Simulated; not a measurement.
# The cost of calculations on Ga31P33

The system is a supercell of composition Ga31P33 with a charge of −1 per cell. A run at the HSE06 level (64 atoms, 1×1×1 shifted k mesh) needed 42 s, on one NVIDIA GB200 GPU and 8 threads of an Arm Neoverse V2. Every run below took under a minute.

Cell: 64 atoms, edges of 10.877 Å, angles of 90°, 20.11 Å³ per atom. Single point with forces, populations and analysis of states, computed with an electronic-structure code. Settings: plane waves to 420 eV with PAW; a 1×1×1 shifted k mesh; spin-polarised; symmetry off. HSE06 took 42 s on one NVIDIA GB200 GPU and 8 threads of an Arm Neoverse V2. Result: largest force 0.502 eV/Å.

At one k point in this cell, the results of HSE06 may be off. The forces show that the atoms are well away from equilibrium.

Starting cell: 64 atoms, edges of 10.877 Å, angles of 90°, 20.11 Å³ per atom. Its atoms' positions may differ from those above. Relaxation of the atoms, computed with an electronic-structure code. Further output: populations. Settings: plane waves to 420 eV with PAW; a 1×1×1 shifted k mesh; spin-polarised; symmetry off. PBEsol took 5.4 s on one NVIDIA GB200 GPU and 8 threads of an Arm Neoverse V2. Result: gap 0.20 eV, net moment 1.00 μB.

The HSE06 run was launched with `dft run in.yaml --threads 8 --pin off --max-ram 118750MiB --runs-dir r --events-out ev --progress --plain --backend cuda --devices 0, --max-vram 170GiB`.

Each time is the wall time of a single run on a shared host, where other jobs can slow it. Other jobs may have used the GPU too. The program was a development build of December 2026, and later builds may differ in speed. With spin, its times can include a search for a lower state. Gaps lie between the cell's highest filled and lowest empty level on the k mesh. The results hold for the settings shown, and need not be converged.
